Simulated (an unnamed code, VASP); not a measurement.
Na3Sr: results and run times by method

The system is a crystal of composition Na3Sr. A relaxation of cell and atoms at the r²SCAN level (4 atoms, 8×8×8 k mesh) took 38 min in VASP, with 1 MPI rank on an AMD EPYC (Zen 5).

Starting cell: 4 atoms, space group Pm-3m, edges of 5.650 Å, angles of 90°, 45.09 Å³ per atom. Relaxation of cell and atoms, computed with VASP 6.6.1. Settings: plane waves to 550 eV with PAW (Na_pv, Sr_sv); an 8×8×8 k mesh; no spin polarisation. r²SCAN took 38 min with 1 MPI rank on an AMD EPYC (Zen 5). Result: relaxed volume 43.31 Å³/atom, no gap.

The time of r²SCAN includes a first relaxation with PBE, which took 5.5 min.

Starting cell: 4 atoms, space group Pm-3m, edges of 4.524 Å, angles of 90°, 23.15 Å³ per atom. Relaxation of cell and atoms, computed with the unnamed code. Settings: plane waves to 420 eV with PAW; a 4×4×4 k mesh; no spin polarisation. PBE result: relaxed volume 42.25 Å³/atom, no gap.

Each step of the r²SCAN run was launched with:
    mpirun -np 1 vasp_std > vasp.out

Each time is the wall time of a single run on a host shared with other jobs, which makes it rough. The unnamed code was a development build of December 2026. The results hold for the settings shown, and need not be converged.
